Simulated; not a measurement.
# Ba8Fe3N8: results and run times by method

The system is a crystal of composition Ba8Fe3N8. A run at the r²SCAN level (19 atoms, 6×6×5 k mesh) finished in 33 min, on 2 threads of an Intel Xeon at 2.5 GHz (Skylake/Cascade Lake).

Cell: 19 atoms, space group C2/m, edges of 10.285, 10.285 and 7.912 Å, angles of 105.4°, 105.4° and 32.2°, 22.58 Å³ per atom. Single points with forces, stress, populations and field gradients, computed with an electronic-structure code. Settings: spin-polarised. Hardware for each run: 2 threads of an Intel Xeon at 2.5 GHz (Skylake/Cascade Lake).

| Method | Basis | k mesh | Gap (eV) | Pressure (GPa) | Largest force (eV/Å) | Net moment (μB) | Wall time |
| --- | --- | --- | --- | --- | --- | --- | --- |
| PBE | PAW, 420 eV | 6×6×4 | none | −1.1 | 0.272 | 5.70 | 18 min |
| r²SCAN | PAW, 500 eV | 6×6×5 | none | −0.8 | 1.946 | 7.95 | 33 min |

No cost ratio is given, since the runs differ in settings.

The r²SCAN run was launched with `dft run input.yaml --threads 2 --pin off --max-ram 5120MiB --backend cpu --events-out ev --progress --plain --runs-dir out`.

Times are wall-clock times, each measured once on a shared host, where other jobs can slow it. The program was a development build of December 2026, and later builds may differ in speed. With spin, its times can include a search for a lower state. Results belong to these settings; their convergence is not shown here.
